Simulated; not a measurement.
# What PBE and G₀W₀@PBE cost for SnBr2

The system is a crystal of composition SnBr2. A run at the G₀W₀@PBE level (3 atoms, 4×4×4 k mesh) took 25 min, on 2 threads of an Intel Xeon Platinum 8488C (Sapphire Rapids).

Cell: 3 atoms, space group R3m, edges of 7.149 Å, angles of 33.5°, 33.02 Å³ per atom. Single points, run with an electronic-structure code. Settings: no spin polarisation.
- PBE (plane waves to 420 eV with PAW; 6×6×6 mesh; also forces, stress and fields on a grid): 2.5 s on 4 threads of an AMD EPYC 7R43 (Zen 3); gap 2.17 eV, pressure 1.6 GPa, largest force 0.030 eV/Å
- r²SCAN (plane waves to 500 eV with PAW; 8×8×8 mesh; also forces, stress and bands on a path): 8.6 s on 2 threads of an Intel Xeon 6975P-C (Granite Rapids); gap 2.38 eV, pressure 0.7 GPa, largest force 0.018 eV/Å
- HSE06 (plane waves to 420 eV with PAW; 4×4×4 mesh; also forces, stress and fields on a grid): 26 s on 4 threads of an AMD EPYC 7R43 (Zen 3); gap 2.83 eV, pressure 0.9 GPa, largest force 0.122 eV/Å
- G₀W₀@HSE06 (plane waves to 420 eV with PAW; 4×4×4 mesh; 372 empty bands; screening to 140 eV; contour deformation): 8.5 min on 2 threads of an Intel Xeon Platinum 8488C (Sapphire Rapids); gap 3.48 eV
- G₀W₀@LDA (plane waves to 420 eV with PAW; 4×4×4 mesh; 372 empty bands; screening to 140 eV; contour deformation): 5.0 min on 2 threads of an Intel Xeon Platinum 8488C (Sapphire Rapids); gap 3.10 eV
- G₀W₀@PBE (plane waves to 420 eV with PAW; 4×4×4 mesh; 684 empty bands; screening to 210 eV; contour deformation): 25 min on 2 threads of an Intel Xeon Platinum 8488C (Sapphire Rapids); gap 3.21 eV

No ratio to PBE is drawn for the higher levels, since the runs differ in hardware or settings. The 3.48 eV of G₀W₀@HSE06 is a quasiparticle gap; its starting point has 2.83 eV.

The G₀W₀@PBE run was launched with `dft run input.yaml --threads 2 --pin off --max-ram 3686MiB --backend cpu --events-out ev --progress --plain --runs-dir out`.

Each time is the wall time of a single run on a shared host, where other jobs can slow it. The program was a development build of December 2026, and later builds may differ in speed. Gaps are read on the k mesh, which can miss the band edges. Results belong to these settings; their convergence is not shown here.
